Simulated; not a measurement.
# Timings for C3H9ClS3Ti: LDA, CCSD(T) and more

C3H9ClS3Ti (SMILES C[S][Ti]([Cl])([S]C)[S]C) has 17 atoms, and is taken here as neutral and with spin multiplicity 1. A run at the CCSD(T)/def2-TZVPP level (451 basis functions) finished in 54 s, on one NVIDIA H100 GPU and 4 threads of an AMD EPYC 7R13 (Zen 3). Every run below took under a minute.

Neighbour distances: Ti–Cl 2.20 Å, Ti–S 2.25 to 2.27 Å, C–S 1.82 Å, C–H 1.09 Å. Single points, computed with an electronic-structure code. Each one ran with one NVIDIA H100 GPU and 4 threads of an AMD EPYC 7R13 (Zen 3).

| Method | Basis | Energy (hartree) | Correlation energy (hartree) | HOMO–LUMO gap (eV) | Dipole (D) | Wall time | Notes |
| --- | --- | --- | --- | --- | --- | --- | --- |
| LDA | def2-TZVPP (451 functions) | −2615.52595 | – | 2.45 | – | 3.9 s |  |
| revPBE-D4 | def2-TZVPP (451 functions) | −2623.90073 | – | 2.53 | – | 4.3 s |  |
| B97M-V | def2-TZVPP (451 functions) | −2623.64826 | – | 2.90 | – | 4.9 s |  |
| r²SCAN-D4 | def2-TZVPP (451 functions) | −2624.07646 | – | 2.81 | 3.69 | 4.0 s | also forces |
| BHLYP-D4 | def2-TZVPP (451 functions) | −2624.15176 | – | 6.54 | – | 4.8 s |  |
| HSE06-D4 | def2-TZVPP (451 functions) | −2623.31963 | – | 3.71 | – | 5.0 s |  |
| PBE0-D4 | def2-TZVPP (451 functions) | −2623.36572 | – | 4.47 | – | 6.0 s |  |
| PBE-QIDH | def2-TZVPP (451 functions) | −2622.88098 | – | – | – | 8.0 s | 28 frozen orbitals |
| MP2 | def2-QZVPP (814 functions) | −2621.50479 | −1.85403 | – | – | 8.5 s | 28 frozen orbitals |
| RPA@PBE | def2-TZVPP (451 functions) | −2622.23619 | −2.80353 | – | – | 7.0 s | 28 frozen orbitals |
| CCSD(T) | def2-TZVPP (451 functions) | −2621.46954 | −1.88542 | – | – | 54 s | 28 frozen orbitals |

No ratio to LDA/def2-TZVPP is drawn for the higher levels, because of different settings or a GPU on a shared host.

The CCSD(T)/def2-TZVPP run was launched with `dft run in.yaml --threads 4 --pin off --events-out ev --progress --plain --max-ram 66560MiB --backend cuda --devices 0, --max-vram 37GiB`.

Times are wall-clock times, each measured once on a host shared with other jobs, which makes it rough. Other jobs may have used the GPU too. The program was a development build of December 2026, and later builds may differ in speed. Unless noted, its times include a search for a lower state from other starts. The results hold for the settings shown, and need not be converged.
